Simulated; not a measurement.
What r²SCAN and PBE0 cost for CHOSi

CHOSi (SMILES [O-]C#[SiH]) has 4 atoms, and is taken here with a charge of −1 and with spin multiplicity 3, which need not be its ground state. A run at the PBE0/def2-TZVPD level (129 basis functions) finished in 6.9 s, on 1 thread of an Intel Xeon Platinum 8259CL (Cascade Lake).

Neighbour distances: Si–C 1.77 Å, C–O 1.19 Å, Si–H 1.54 Å. Single point, computed with an electronic-structure code. Settings: def2-TZVPD (129 functions); unrestricted. PBE0 took 6.9 s on 1 thread of an Intel Xeon Platinum 8259CL (Cascade Lake). Result: energy −403.15024 hartree.

Neighbour distances: Si–C 1.77 Å, C–O 1.19 Å, Si–H 1.54 Å. Single point, run with an electronic-structure code. Settings: def2-SVPD (75 functions); unrestricted; no search from other starts. r²SCAN-D4 took 2.4 s on 1 thread of an Intel Xeon Platinum 8259CL (Cascade Lake). Result: energy −403.08888 hartree.

The highest filled level lies above zero in at least one run, where the extra charge is then held only by the finite basis.

The PBE0/def2-TZVPD run was launched with:
    dft run input.yaml --threads 1 --pin off --max-ram 2610MiB --events-out events.jsonl --progress --plain --runs-dir runs

Each time is the wall time of a single run on a host shared with other jobs, which makes it rough. The program was a development build of December 2026, and later builds may differ in speed. Unless noted, its times include a search for a lower state from other starts. Results belong to these settings; their convergence is not shown here.
